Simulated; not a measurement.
# Cu2S3 at 2 levels of theory: results, times and hardware

The system is a crystal of composition Cu2S3. A run at the r²SCAN level (5 atoms, 12×12×12 k mesh) finished in 71 s, on 1 thread of an Arm Neoverse V1. Every run below took under five minutes.

Cell: 5 atoms, space group R-3m, edges of 7.495 Å, angles of 27.9°, 16.26 Å³ per atom. Single points with forces and stress, run with an electronic-structure code. Settings: a 12×12×12 k mesh; no spin polarisation. Hardware for each run: 1 thread of an Arm Neoverse V1.

| Method | Basis | Gap (eV) | Pressure (GPa) | Largest force (eV/Å) | Wall time | Notes |
| --- | --- | --- | --- | --- | --- | --- |
| PBE | PAW, 420 eV | none | 0.0 | 0.009 | 2.2 min | also bands on a path, DOS, Bader charges, populations and fields on a grid |
| r²SCAN | PAW, 500 eV | none | −2.1 | 0.265 | 71 s |  |

No ratio is drawn from the two times, since the runs differ in settings.

The r²SCAN run was launched with `dft run input.yaml --threads 1 --pin off --max-ram 2560MiB --backend cpu --events-out ev --progress --plain --runs-dir out`.

Each time is the wall time of a single run on a shared host, where other jobs can slow it. The program was a development build of December 2026, and later builds may differ in speed. Results belong to these settings; their convergence is not shown here.
